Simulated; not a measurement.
WH: results and run times by method

WH has 2 atoms, and is taken here with a charge of +1 and with spin multiplicity 1. A run at the BCCD(T)/def2-TZVP level (46 basis functions) needed 7.0 s, on 1 thread of an Arm Neoverse V1.

Neighbour distances: W–H 1.68 Å. Single points, computed with an electronic-structure code. Settings: core potential.

Method   Basis                       Energy (hartree)  Correlation energy (hartree)  Wall time  Hardware                                            Notes
PBE      def2-TZVPP (70 functions)   −67.23126         –                             21 s       1 thread, Arm Neoverse V2                           unrestricted
r²SCAN   def2-TZVPP (70 functions)   −67.23722         –                             69 s       1 thread, Arm Neoverse V2                           unrestricted
HF       def2-TZVPP (70 functions)   −66.59057         –                             5.5 s      1 thread, Arm Neoverse V2                           unrestricted
B3LYP    def2-TZVPP (70 functions)   −67.23036         –                             28 s       1 thread, Arm Neoverse V2                           unrestricted
HSE06    def2-TZVPP (70 functions)   −67.19143         –                             29 s       1 thread, Arm Neoverse V2                           unrestricted
ωB97M-V  def2-TZVPP (70 functions)   −67.10676         –                             53 s       1 thread, Arm Neoverse V2                           unrestricted
B2PLYP   def2-TZVPP (70 functions)   −67.00720         –                             26 s       1 thread, Arm Neoverse V2                           4 frozen orbitals; unrestricted
B2PLYP   def2-QZVPP (111 functions)  −67.01075         –                             36 s       1 × NVIDIA H100 + 2 threads, AMD EPYC 7R13 (Zen 3)  4 frozen orbitals; unrestricted
MP2      def2-SVP (37 functions)     −66.70284         −0.19518                      1.2 s      1 thread, Arm Neoverse V1                           no frozen orbitals
RPA@PBE  def2-TZVPP (70 functions)   −66.80045         −0.22451                      33 s       1 thread, Arm Neoverse V2                           4 frozen orbitals; unrestricted

No ratio to PBE/def2-TZVPP is drawn for the higher levels, because of different hardware or settings or searches for a lower state. ⟨S²⟩ of the unrestricted determinant reaches 2.00, against 0.00 for a pure spin state.

Another geometry was used too. No bond of normal length joins W and H, which come within 5.61 Å. The geometry need not be a minimum. Single points, computed with an electronic-structure code. Settings: def2-SVP (37 functions); core potential. Hardware for each run: 1 thread of an Arm Neoverse V1.

Method         Energy (hartree)  Wall time  Notes
PBE            −67.10767         2.6 min    unrestricted
MRCISD+Q(2,2)  −66.51326         4.1 s      frozen core
full CI        −66.54260         11 min     4 frozen orbitals

With matching settings and hardware, full CI took about 170 times as long as MRCISD+Q(2,2). ⟨S²⟩ of the unrestricted determinant reaches 2.90, against 0.00 for a pure spin state.

Another geometry was used too. No bond of normal length joins W and H, which come within 2.63 Å. The geometry need not be a minimum. Single points, run with an electronic-structure code. Settings: core potential. Hardware for each run: 1 thread of an Arm Neoverse V1.

Method   Basis                     Energy (hartree)  Correlation energy (hartree)  Wall time  Notes
PBE      def2-SVP (37 functions)   −67.13703         –                             53 s       unrestricted
BCCD(T)  def2-TZVP (46 functions)  −66.72036         −0.29219                      7.0 s      no frozen orbitals; no search from other starts; also forces

No cost ratio is given, since the runs differ in settings. ⟨S²⟩ of the unrestricted determinant reaches 2.16, against 0.00 for a pure spin state.

The BCCD(T)/def2-TZVP run was launched with:
    dft run in.yaml --threads 1 --pin off --events-out ev --progress --plain --max-ram 2393MiB

Each time is the wall time of a single run on a host shared with other jobs, which makes it rough. Other jobs may have used the GPU too. The program was a development build of December 2026, and later builds may differ in speed. Unless noted, its times include a search for a lower state from other starts. Results belong to these settings; their convergence is not shown here.
